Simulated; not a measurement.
# Timings for Si2SF: PBE0, CCSD(T) and more

Si2SF (SMILES F[Si]1=[Si-]S1) has 4 atoms, and is taken here with a charge of −1 and with spin multiplicity 3, which need not be its ground state. A run at the CCSD(T)/def2-SVPD level (98 basis functions) needed 50 s, on 1 thread of an Intel Xeon at 2.5 GHz (Skylake/Cascade Lake). Every run below took under a minute.

Neighbour distances: Si–S 2.20 to 2.32 Å, Si–Si 2.45 Å, Si–F 1.71 Å. Single points, run with an electronic-structure code. Settings: unrestricted. Hardware for each run: 1 thread of an Intel Xeon at 2.5 GHz (Skylake/Cascade Lake).

| Method | Basis | Energy (hartree) | Correlation energy (hartree) | Wall time | Notes |
| --- | --- | --- | --- | --- | --- |
| MP2 | def2-TZVPPD (187 functions) | −1075.60569 | −0.62100 | 27 s | 16 frozen orbitals |
| CCSD(T) | def2-SVPD (98 functions) | −1075.08083 | −0.55056 | 50 s | 16 frozen orbitals |

No cost ratio is given, since the runs differ in settings.

Another geometry was used too. Neighbour distances: Si–S 2.14 to 2.34 Å, Si–Si 2.44 Å, Si–F 1.74 Å. Single point, computed with an electronic-structure code. Settings: def2-TZVPD (172 functions); unrestricted. PBE0 took 28 s on 1 thread of an Intel Xeon at 2.5 GHz (Skylake/Cascade Lake). Result: energy −1076.70683 hartree.

The CCSD(T)/def2-SVPD run was launched with `dft run input.yaml --threads 1 --pin off --max-ram 2610MiB --events-out events.jsonl --progress --plain --runs-dir runs`.

Each time is the wall time of a single run on a host shared with other jobs, which makes it rough. The times of the program are those of a development build of December 2026. Unless noted, its times include a search for a lower state from other starts. The results hold for the settings shown, and need not be converged.
